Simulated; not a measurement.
# How long does r²SCAN take for KSr2Hf2?

The system is a crystal of composition KSr2Hf2. A run at the r²SCAN level (10 atoms, 6×6×4 k mesh) finished in 1.8 min, on 1 thread of an Intel Xeon Platinum 8488C (Sapphire Rapids). Every run below took under ten minutes.

Starting cell: 10 atoms, space group P4/nmm, edges of 5.521, 5.521 and 12.443 Å, angles of 90°, 37.93 Å³ per atom. Relaxation of cell and atoms, computed with an electronic-structure code. Settings: plane waves to 420 eV with PAW; a 6×6×4 k mesh; no spin polarisation. PBE took 6.0 min on 1 thread of an Intel Xeon Platinum 8488C (Sapphire Rapids). Result: relaxed volume 38.06 Å³/atom, no gap.

Another cell: 10 atoms, space group P4/nmm, edges of 5.483, 5.483 and 12.661 Å, angles of 90°, 38.06 Å³ per atom. Single point with forces and stress, run with an electronic-structure code. Settings: plane waves to 500 eV with PAW; a 6×6×4 k mesh; no spin polarisation. r²SCAN took 1.8 min on 1 thread of an Intel Xeon Platinum 8488C (Sapphire Rapids). Result: no gap, pressure −0.1 GPa, largest force 0.042 eV/Å.

The r²SCAN run was launched with `dft run input.yaml --threads 1 --pin off --max-ram 2560MiB --backend cpu --events-out ev --progress --plain --runs-dir out`.

Each time is the wall time of a single run on a host shared with other jobs, which makes it rough. The times of the program are those of a development build of December 2026. The results hold for the settings shown, and need not be converged.
